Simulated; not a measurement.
# Ga4S4 at 4 levels of theory: results, times and hardware

The system is a slab of composition Ga4S4. A run at the HSE06 level (8 atoms, 6×6×1 k mesh) took 5.0 min, on 4 threads of an Arm Neoverse V1.

Cell: 8 atoms, edges of 3.591, 3.591 and 44.738 Å, angles of 90°, 90° and 120°. Single points with bands on a path, computed with an electronic-structure code. Settings: no spin polarisation. Each one ran with 4 threads of an Arm Neoverse V1.
- PBE (plane waves to 420 eV with PAW (an earlier set); 6×6×1 mesh; also forces and stress): 12 s; gap 2.11 eV, largest force 0.080 eV/Å
- r²SCAN (plane waves to 500 eV with PAW (an earlier set); 12×12×1 mesh; also forces and stress): 42 s; gap 2.38 eV, largest force 0.276 eV/Å
- HSE06 (plane waves to 420 eV with PAW (an earlier set); 6×6×1 mesh): 5.0 min; gap 2.82 eV

No ratio to PBE is drawn for r²SCAN or HSE06, since the runs differ in settings. From PBE to HSE06 the gap goes from 2.11 to 2.82 eV.

The starting cell is the same as above. Relaxations of the atoms and part of the cell, computed with an electronic-structure code. Settings: a 12×12×1 k mesh; no spin polarisation. Hardware for each run: 4 threads of an Arm Neoverse V1.
- PBE (plane waves to 420 eV with PAW (an earlier set)): 2.1 min; gap 2.20 eV
- r²SCAN-D3(BJ) (plane waves to 500 eV with PAW (an earlier set)): 3.2 min; gap 2.39 eV

No cost ratio is given, since the runs differ in settings.

The HSE06 run was launched with `dft run input.yaml --threads 4 --pin off --max-ram 14336MiB --backend cpu --events-out ev --progress --plain --runs-dir out`.

Each time is the wall time of a single run on a host shared with other jobs, which makes it rough. The times of the program are those of a development build of December 2026. Gaps lie between the cell's highest filled and lowest empty level on the k mesh. The results hold for the settings shown, and need not be converged.
